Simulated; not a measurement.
Timings for C2H3S: PBE, CCSD(T) and more

C2H3S has 6 atoms, and is taken here with a charge of +1 and with spin multiplicity 1. A run at the CCSD(T)/def2-TZVPP level (146 basis functions) needed 7.0 s, on 2 threads of an Intel Xeon at 2.3 GHz. Every run below took under ten seconds.

Neighbour distances: C–S 1.67 Å, C–C 1.20 Å, S–H 1.36 Å, C–H 1.07 Å. Single points, computed with an electronic-structure code. Settings: def2-TZVPP (146 functions). Hardware for each run: 2 threads of an Intel Xeon at 2.3 GHz.

Method     Energy (hartree)  Correlation energy (hartree)  HOMO–LUMO gap (eV)  Wall time  Notes
PBE-D4     −475.57655        –                             –                   1.0 s
r²SCAN-D4  −475.76993        –                             –                   1.7 s
B3LYP-D4   −475.87286        –                             –                   1.3 s
PBE0-D4    −475.61082        –                             7.11                1.1 s
ωB97M-V    −475.78820        –                             –                   3.2 s
CCSD(T)    −475.20236        −0.52568                      –                   7.0 s      7 frozen orbitals

At the same numerical settings on the same kind of machine, r²SCAN-D4 took about 1.7 times as long as PBE-D4, ωB97M-V about 3.1 times and CCSD(T) about 7.0 times.

The CCSD(T) run was launched with:
    dft run in.yaml --threads 2 --pin off --events-out ev --progress --plain --max-ram 4352MiB

Times are wall-clock times, each measured once on a host shared with other jobs, which makes it rough. The times of the program are those of a development build of December 2026. Unless noted, its times include a search for a lower state from other starts. The results hold for the settings shown, and need not be converged.
